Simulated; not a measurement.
# The cost of calculations on GaH3OCl2

GaH3OCl2 has 7 atoms, and is taken here as neutral and with spin multiplicity 1. A run at the CCSD(T)/def2-TZVPP level (205 basis functions) took 59 s, on 4 threads of an Arm Neoverse V2.

Neighbour distances: Ga–Cl 2.15 to 2.18 Å, Ga–O 2.12 Å, Ga–H 1.55 Å, O–H 0.96 to 0.97 Å. The geometry need not be a minimum. Single points, computed with an electronic-structure code. Hardware for each run: 4 threads of an Arm Neoverse V2.

| Method | Basis | Energy (hartree) | Correlation energy (hartree) | HOMO–LUMO gap (eV) | Wall time | Notes |
| --- | --- | --- | --- | --- | --- | --- |
| BLYP-D4 | def2-TZVPP (205 functions) | −2922.53298 | – | – | 1.4 s |  |
| PBE-D4 | def2-TZVPP (205 functions) | −2921.73025 | – | – | 1.3 s |  |
| B97M-V | def2-TZVPP (205 functions) | −2921.85080 | – | – | 6.0 s |  |
| r²SCAN-D4 | def2-TZVPP (205 functions) | −2922.37527 | – | – | 2.8 s |  |
| HF | STO-3G (44 functions) | −2885.77970 | – | – | 0.15 s |  |
| B3LYP-D4 | def2-TZVPP (205 functions) | −2922.57026 | – | – | 2.0 s |  |
| PBE0-D4 | def2-TZVPP (205 functions) | −2921.84774 | – | 7.80 | 2.2 s |  |
| ωB97M-V | def2-TZVPP (205 functions) | −2922.30372 | – | – | 6.0 s |  |
| B2PLYP | def2-TZVPP (205 functions) | −2921.80618 | – | – | 3.3 s | 20 frozen orbitals |
| MP2 | def2-QZVPP (376 functions) | −2920.30083 | −1.17027 | – | 11 s | 20 frozen orbitals |
| RPA@PBE | def2-TZVPP (205 functions) | −2920.36120 | −1.36581 | – | 2.8 s | 20 frozen orbitals |
| CCSD(T) | def2-TZVPP (205 functions) | −2919.99277 | −0.93129 | – | 59 s | 20 frozen orbitals |

At the same numerical settings on the same kind of machine, B2PLYP/def2-TZVPP took about 2.5 times as long as PBE-D4/def2-TZVPP, RPA@PBE/def2-TZVPP about 2.2 times and CCSD(T)/def2-TZVPP about 45 times. No ratio to PBE-D4/def2-TZVPP is drawn for MP2/def2-QZVPP, since the runs differ in settings.

The CCSD(T)/def2-TZVPP run was launched with `dft run in.yaml --threads 4 --pin off --events-out ev --progress --plain --max-ram 9574MiB`.

Times are wall-clock times, each measured once on a host shared with other jobs, which makes it rough. The program was a development build of December 2026, and later builds may differ in speed. Unless noted, its times include a search for a lower state from other starts. The results hold for the settings shown, and need not be converged.
